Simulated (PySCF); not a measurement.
C5H9FOS at 3 levels of theory: results, times and hardware

C5H9FOS (SMILES O=S1CCC(CF)C1) has 17 atoms, and is taken here as neutral and with spin multiplicity 1. An NMR calculation at the B3LYP/pcSseg-1 level (188 basis functions) needed 26 s in PySCF, on 1 thread of an Arm Neoverse V1. Every run below took under a minute.

Neighbour distances include: S–O 1.46 Å, C–S 1.86 to 1.87 Å, C–F 1.37 Å, C–C 1.52 to 1.53 Å. NMR calculations, run with PySCF 2.14.0 (with in-house routines). Settings: pcSseg-1 (188 functions); density fitting. Each run used 1 thread of an Arm Neoverse V1.

Method  Mean C shielding (ppm)  Mean H shielding (ppm)  HOMO–LUMO gap (eV)  Wall time  Notes
revPBE  120.6                   28.54                   5.19                25 s       continuum solvent, dimethylsulfoxide
B3LYP   119.7                   28.70                   6.98                26 s       continuum solvent, chloroform
PBE0    127.2                   28.76                   7.25                29 s

No ratio to revPBE is drawn for B3LYP or PBE0, since the runs differ in settings.

Each time is the wall time of a single run on a host shared with other jobs, which makes it rough. The results hold for the settings shown, and need not be converged.
